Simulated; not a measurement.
# The cost of calculations on CuO2

CuO2 has 3 atoms, and is taken here with a charge of −1 and with spin multiplicity 1. A run at the PBE-QIDH/def2-TZVPD level (128 basis functions) needed 2.1 s, on 4 threads of an Arm Neoverse V1, building on an earlier run.

Neighbour distances: Cu–O 1.80 Å, O–O 1.35 Å. Single points, run with an electronic-structure code. Settings: def2-TZVPD (128 functions); no search from other starts; started from an earlier run. Each run used 4 threads of an Arm Neoverse V1.
- PBE-D4 (also forces): 0.95 s; energy −1790.57134 hartree
- revPBE-D4: 0.75 s; energy −1790.82222 hartree, HOMO–LUMO gap 0.01 eV
- r²SCAN-D4: 1.9 s; energy −1790.85810 hartree, HOMO–LUMO gap 0.22 eV
- PBE0-D4: 1.1 s; energy −1790.52115 hartree, HOMO–LUMO gap 1.99 eV
- PBE-QIDH (11 frozen orbitals): 2.1 s; energy −1790.20311 hartree

No ratio to PBE-D4 is drawn for r²SCAN-D4, PBE0-D4 or PBE-QIDH, since the runs differ in settings. The highest filled level lies above zero in at least one run, where the extra charge is then held only by the finite basis.

The PBE-QIDH run was launched with `dft run in.yaml --threads 4 --pin off --events-out ev --progress --plain --max-ram 3916MiB`.

Each time is the wall time of a single run on a shared host, where other jobs can slow it. The times of the program are those of a development build of December 2026. Results belong to these settings; their convergence is not shown here.
